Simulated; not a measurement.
# SiSbNH2F at 2 levels of theory: results, times and hardware

SiSbNH2F (SMILES [F][Sb]=[NH+][SiH]) has 6 atoms, and is taken here with a charge of +1 and with spin multiplicity 1. A run at the r²SCAN-D4/def2-SVP level (82 basis functions) needed 1.6 s, on 2 threads of an Arm Neoverse V2. Every run below took under ten seconds.

Neighbour distances include: Sb–F 1.99 Å, Sb–N 1.91 Å, Si–N 1.77 Å, Si–H 1.49 Å. Single points, computed with an electronic-structure code. Each one ran with 2 threads of an Arm Neoverse V2.

| Method | Basis | Energy (hartree) | HOMO–LUMO gap (eV) | Wall time | Notes |
| --- | --- | --- | --- | --- | --- |
| r²SCAN-D4 | def2-SVP (82 functions) | −685.02021 | 1.40 | 1.6 s | no search from other starts; core potential |
| HF | STO-3G (48 functions) | −6689.69440 | – | 0.44 s |  |

No cost ratio is given, since the runs differ in settings.

The r²SCAN-D4/def2-SVP run was launched with `dft run input.yaml --threads 2 --pin off --max-ram 4350MiB --events-out events.jsonl --progress --plain --runs-dir runs`.

Each time is the wall time of a single run on a host shared with other jobs, which makes it rough. The times of the program are those of a development build of December 2026. Unless noted, its times include a search for a lower state from other starts. Results belong to these settings; their convergence is not shown here.
